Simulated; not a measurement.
# What r²SCAN and CCSD(T) cost for C4H6OSi

C4H6OSi (SMILES O=CCC#C[SiH3]) has 12 atoms, and is taken here as neutral and with spin multiplicity 1. A run at the CCSD(T)/def2-SVP level (118 basis functions) finished in 6.0 s, on 2 threads of an Intel Xeon 6975P-C (Granite Rapids). Every run below took under ten seconds.

Neighbour distances include: Si–C 1.84 Å, C–O 1.20 Å, C–C 1.22 to 1.53 Å, Si–H 1.49 Å. Single points, computed with an electronic-structure code. Each run used 2 threads of an Intel Xeon 6975P-C (Granite Rapids).

| Method | Basis | Energy (hartree) | Correlation energy (hartree) | Wall time | Notes |
| --- | --- | --- | --- | --- | --- |
| MP2 | def2-TZVPP (281 functions) | −519.77217 | −0.97303 | 4.8 s | 10 frozen orbitals |
| CCSD(T) | def2-SVP (118 functions) | −519.30525 | −0.87393 | 6.0 s | 10 frozen orbitals |

No cost ratio is given, since the runs differ in settings.

Another geometry was used too. Neighbour distances include: Si–C 1.85 Å, C–O 1.20 Å, C–C 1.20 to 1.51 Å, Si–H 1.46 Å. Single point, computed with an electronic-structure code. Settings: def2-SVP (118 functions); no search from other starts. r²SCAN-D4 took 1.1 s on 2 threads of an Intel Xeon 6975P-C (Granite Rapids). Result: energy −520.24687 hartree, HOMO–LUMO gap 4.41 eV.

The CCSD(T)/def2-SVP run was launched with `dft run input.yaml --threads 2 --pin off --max-ram 5220MiB --events-out events.jsonl --progress --plain --runs-dir runs`.

Each time is the wall time of a single run on a host shared with other jobs, which makes it rough. The times of the program are those of a development build of December 2026. Unless noted, its times include a search for a lower state from other starts. Results belong to these settings; their convergence is not shown here.
